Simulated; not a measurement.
# The cost of calculations on C2H8MgN

C2H8MgN (SMILES C[CH2][Mg][NH3+]) has 12 atoms, and is taken here with a charge of +1 and with spin multiplicity 1. A run at the CCSD(T)/def2-SVP level (100 basis functions) needed 9.0 s, on 2 threads of an Arm Neoverse V1. Every run below took under ten seconds.

Neighbour distances include: Mg–N 2.16 Å, Mg–C 2.10 Å, C–C 1.53 Å, N–H 1.03 Å. Single points, run with an electronic-structure code. Hardware for each run: 2 threads of an Arm Neoverse V1.

| Method | Basis | Energy (hartree) | Correlation energy (hartree) | HOMO–LUMO gap (eV) | Wall time | Notes |
| --- | --- | --- | --- | --- | --- | --- |
| PBE0 | def2-TZVPD (218 functions) | −335.42646 | – | 4.78 | 6.6 s | also forces |
| MP2 | def2-TZVPP (237 functions) | −335.09028 | −0.77815 | – | 3.9 s | 4 frozen orbitals |
| CCSD(T) | def2-SVP (100 functions) | −334.66220 | −0.57272 | – | 9.0 s | 4 frozen orbitals |

No ratio to PBE0/def2-TZVPD is drawn for MP2/def2-TZVPP or CCSD(T)/def2-SVP, since the runs differ in settings.

Another geometry was used too. Neighbour distances include: Mg–N 2.28 Å, Mg–C 2.10 Å, C–C 1.51 Å, N–H 1.02 Å. Single point, run with an electronic-structure code. Settings: def2-SVP (100 functions); no search from other starts. r²SCAN-D4 took 1.9 s on 2 threads of an Arm Neoverse V1. Result: energy −335.35343 hartree.

The CCSD(T)/def2-SVP run was launched with `dft run input.yaml --threads 2 --pin off --max-ram 4350MiB --events-out events.jsonl --progress --plain --runs-dir runs`.

Each time is the wall time of a single run on a host shared with other jobs, which makes it rough. The program was a development build of December 2026, and later builds may differ in speed. Unless noted, its times include a search for a lower state from other starts. The results hold for the settings shown, and need not be converged.
